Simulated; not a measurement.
What HF and r²SCAN cost for C4H5BrClF

C4H5BrClF (SMILES CC(F)C=C(Cl)Br) has 12 atoms, and is taken here as neutral and with spin multiplicity 1. A run at the r²SCAN-D4/def2-SVP level (145 basis functions) finished in 1.2 s, on 4 threads of an Intel Xeon Platinum 8375C (Ice Lake). Every run below took under ten seconds.

Neighbour distances include: C–Br 1.90 Å, C–Cl 1.72 Å, C–F 1.38 Å, C–C 1.32 to 1.53 Å. Single points, run with an electronic-structure code. Each run used 4 threads of an Intel Xeon Platinum 8375C (Ice Lake).

Method     Basis                     Energy (hartree)  Wall time  Notes
r²SCAN-D4  def2-SVP (145 functions)  −3288.78479       1.2 s      no search from other starts
HF         STO-3G (57 functions)     −3249.77901       0.24 s

No cost ratio is given, since the runs differ in settings.

The r²SCAN-D4/def2-SVP run was launched with:
    dft run input.yaml --threads 4 --pin off --max-ram 7830MiB --events-out events.jsonl --progress --plain --runs-dir runs

Each time is the wall time of a single run on a shared host, where other jobs can slow it. The program was a development build of December 2026, and later builds may differ in speed. Unless noted, its times include a search for a lower state from other starts. Results belong to these settings; their convergence is not shown here.
